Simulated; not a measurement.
# The cost of calculations on CH2BrSi

CH2BrSi has 5 atoms, and is taken here with a charge of −1 and with spin multiplicity 1. A run at the CCSD(T)/def2-TZVPPD level (176 basis functions) finished in 65 s, on 2 threads of an Arm Neoverse V1. Every run below took under five minutes.

Neighbour distances: C–Br 1.95 Å, Si–C 1.76 Å, Si–H 1.55 Å, C–H 1.09 Å. Single points, run with an electronic-structure code. Settings: def2-TZVPPD (176 functions). Hardware for each run: 2 threads of an Arm Neoverse V1.
- PBE-D4: 2.5 s; energy −2902.38034 hartree
- r²SCAN-D4: 5.5 s; energy −2902.89347 hartree
- B3LYP-D4: 4.0 s; energy −2903.02051 hartree
- PBE0-D4: 3.6 s; energy −2902.49365 hartree, HOMO–LUMO gap 4.36 eV
- ωB97M-V: 13 s; energy −2902.77647 hartree
- CCSD(T) (15 frozen orbitals): 65 s; energy −2900.97769 hartree, correlation energy −0.62577 hartree

On like hardware and at like settings, r²SCAN-D4 took about 2.2 times as long as PBE-D4, ωB97M-V about 5.3 times and CCSD(T) about 26 times.

The CCSD(T) run was launched with `dft run in.yaml --threads 2 --pin off --events-out ev --progress --plain --max-ram 4352MiB`.

Each time is the wall time of a single run on a host shared with other jobs, which makes it rough. The program was a development build of December 2026, and later builds may differ in speed. Unless noted, its times include a search for a lower state from other starts. The results hold for the settings shown, and need not be converged.
